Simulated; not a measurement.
# C2H6AlNO: results and run times by method

C2H6AlNO (SMILES OC=N[CH2][AlH2]) has 11 atoms, and is taken here as neutral and with spin multiplicity 1. A run at the CCSD(T)/def2-TZVPP level (250 basis functions) finished in 2.1 min, on 4 threads of an Arm Neoverse V2. Every run below took under five minutes.

Neighbour distances include: Al–C 1.98 Å, C–O 1.34 Å, C–N 1.25 to 1.44 Å, Al–H 1.59 Å. Single points, computed with an electronic-structure code. Each one ran with 4 threads of an Arm Neoverse V2.

| Method | Basis | Energy (hartree) | Correlation energy (hartree) | HOMO–LUMO gap (eV) | Dipole (D) | Wall time | Notes |
| --- | --- | --- | --- | --- | --- | --- | --- |
| PBE-D4 | def2-TZVPP (250 functions) | −451.90325 | – | 3.37 | 0.63 | 2.4 s | also forces |
| r²SCAN-D4 | def2-TZVPP (250 functions) | −452.14078 | – | 3.91 | 0.65 | 4.6 s | also forces |
| B3LYP-D4 | def2-TZVPP (250 functions) | −452.32573 | – | 4.92 | 0.71 | 4.0 s | also forces |
| PBE0-D4 | def2-TZVPP (250 functions) | −451.93339 | – | 5.34 | – | 2.6 s |  |
| ωB97X-V | def2-TZVPP (250 functions) | −452.17671 | – | 9.52 | – | 7.5 s |  |
| B2PLYP | def2-TZVPP (250 functions) | −452.00281 | – | – | – | 5.0 s | 9 frozen orbitals |
| MP2 | def2-QZVPP (478 functions) | −451.44374 | −0.91135 | – | – | 22 s | 9 frozen orbitals |
| CCSD(T) | def2-TZVPP (250 functions) | −451.43744 | −0.92185 | – | – | 2.1 min | 9 frozen orbitals |

On like hardware and at like settings, r²SCAN-D4/def2-TZVPP took about 2.0 times as long as PBE-D4/def2-TZVPP, and B3LYP-D4/def2-TZVPP about 1.7 times. No ratio to PBE-D4/def2-TZVPP is drawn for the other higher levels, since the runs differ in settings.

The CCSD(T)/def2-TZVPP run was launched with `dft run in.yaml --threads 4 --pin off --events-out ev --progress --plain --max-ram 10444MiB`.

Times are wall-clock times, each measured once on a shared host, where other jobs can slow it. The program was a development build of December 2026, and later builds may differ in speed. Unless noted, its times include a search for a lower state from other starts. Results belong to these settings; their convergence is not shown here.
